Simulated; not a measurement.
What r²SCAN and CCSD(T) cost for C6H7ClO

C6H7ClO (SMILES CC(=O)C1CC=C1Cl) has 15 atoms, and is taken here as neutral and with spin multiplicity 1. A run at the CCSD(T)/def2-SVP level (151 basis functions) took 65 s, on 2 threads of an Intel Xeon at 2.7 GHz.

Neighbour distances: C–Cl 1.73 Å, C–O 1.21 Å, C–C 1.34 to 1.56 Å, C–H 1.09 to 1.10 Å. Single points, run with an electronic-structure code. Each run used 2 threads of an Intel Xeon at 2.7 GHz.

Method   Basis                       Energy (hartree)  Correlation energy (hartree)  Wall time  Notes
MP2      def2-TZVPP (357 functions)  −767.10609        −1.39108                      29 s       12 frozen orbitals
CCSD(T)  def2-SVP (151 functions)    −766.43479        −1.22351                      65 s       12 frozen orbitals

No ratio is drawn from the two times, since the runs differ in settings.

Another geometry was used too. Neighbour distances: C–Cl 1.71 Å, C–O 1.20 Å, C–C 1.33 to 1.56 Å, C–H 1.07 to 1.09 Å. Single point, run with an electronic-structure code. Settings: def2-SVP (151 functions); no search from other starts. r²SCAN-D4 took 3.6 s on 2 threads of an Intel Xeon at 2.7 GHz. Result: energy −767.64192 hartree, HOMO–LUMO gap 4.47 eV.

The CCSD(T)/def2-SVP run was launched with:
    dft run input.yaml --threads 2 --pin off --max-ram 5220MiB --events-out events.jsonl --progress --plain --runs-dir runs

Times are wall-clock times, each measured once on a shared host, where other jobs can slow it. The times of the program are those of a development build of December 2026. Unless noted, its times include a search for a lower state from other starts. Results belong to these settings; their convergence is not shown here.
